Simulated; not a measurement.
# What PBE and CCSD(T) cost for Li2Si2

Li2Si2 has 4 atoms, and is taken here with a charge of +1 and with spin multiplicity 4, which need not be its ground state. A run at the CCSD(T)/def2-TZVPP level (122 basis functions) needed 5.5 s, on 4 threads of an Arm Neoverse V1, building on an earlier run. Every run below took under a minute.

Neighbour distances: Si–Si 2.30 Å, Li–Si 2.63 Å. Single points, run with an electronic-structure code. Settings: unrestricted; no search from other starts. Hardware for each run: 4 threads of an Arm Neoverse V1.

| Method | Basis | Energy (hartree) | Correlation energy (hartree) | Wall time | Notes |
| --- | --- | --- | --- | --- | --- |
| LDA | def2-TZVP (102 functions) | −591.16754 | – | 0.60 s | started from an earlier run |
| PBE-D4 | def2-TZVP (102 functions) | −593.41677 | – | 1.2 s | started from an earlier run |
| r²SCAN-D4 | def2-TZVP (102 functions) | −593.68634 | – | 6.5 s | started from an earlier run |
| HF | STO-3G (28 functions) | −585.73388 | – | 0.10 s |  |
| r²SCAN0-D4 | def2-TZVP (102 functions) | −593.67562 | – | 7.5 s | started from an earlier run |
| r²SCANh-D4 | def2-TZVP (102 functions) | −593.68187 | – | 7.0 s | started from an earlier run |
| ωB97M-V | def2-TZVP (102 functions) | −593.68906 | – | 14 s | started from an earlier run |
| PBE-QIDH | def2-TZVP (102 functions) | −593.29211 | – | 2.7 s | 10 frozen orbitals; started from an earlier run |
| MP2 | def2-TZVP (102 functions) | −592.76544 | −0.24331 | 0.65 s | 10 frozen orbitals; started from an earlier run |
| RPA@PBE | def2-TZVP (102 functions) | −592.98408 | −0.48809 | 1.6 s | 10 frozen orbitals; started from an earlier run |
| CCSD(T) | def2-TZVPP (122 functions) | −592.82104 | −0.29824 | 5.5 s | 10 frozen orbitals; started from an earlier run |

No ratio to PBE-D4/def2-TZVP is drawn for the higher levels, because of different settings or a start from an earlier run.

The CCSD(T)/def2-TZVPP run was launched with `dft run in.yaml --threads 4 --pin off --events-out ev --progress --plain --max-ram 3916MiB`.

Times are wall-clock times, each measured once on a shared host, where other jobs can slow it. The times of the program are those of a development build of December 2026. The results hold for the settings shown, and need not be converged.
